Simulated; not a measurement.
# The cost of calculations on C16H10S6

C16H10S6 has 32 atoms, and is taken here with a charge of −1 and with spin multiplicity 2. A run at the PBE0-D4/def2-TZVP level (778 basis functions) finished in 26 s, on one NVIDIA H100 GPU and 2 threads of an AMD EPYC 7R13 (Zen 3). Every run below took under a minute.

Neighbour distances: C–S 1.75 to 1.76 Å, C–C 1.39 to 1.44 Å, S–H 1.36 to 1.37 Å, C–H 1.10 Å. Single points, run with an electronic-structure code. Settings: def2-TZVP (778 functions); unrestricted; no search from other starts; density fitting. Each one ran with one NVIDIA H100 GPU and 2 threads of an AMD EPYC 7R13 (Zen 3).

| Method | Energy (hartree) | Wall time | Notes |
| --- | --- | --- | --- |
| PBE-D4 | −3003.48355 | 12 s | started from an earlier run |
| PBE0-D4 | −3003.69041 | 26 s |  |

No cost ratio is given, since the runs differ in settings. The highest filled level lies above zero in at least one run, where the extra charge is then held only by the finite basis. A busy host probably lengthened the run of PBE0-D4.

The PBE0-D4 run was launched with `dft run in.yaml --threads 2 --pin off --events-out ev --progress --plain --max-ram 32768MiB --backend cuda --devices 0, --max-vram 18GiB`.

Times are wall-clock times, each measured once on a shared host, where other jobs can slow it. Other jobs may have used the GPU too. The times of the program are those of a development build of December 2026. The results hold for the settings shown, and need not be converged.
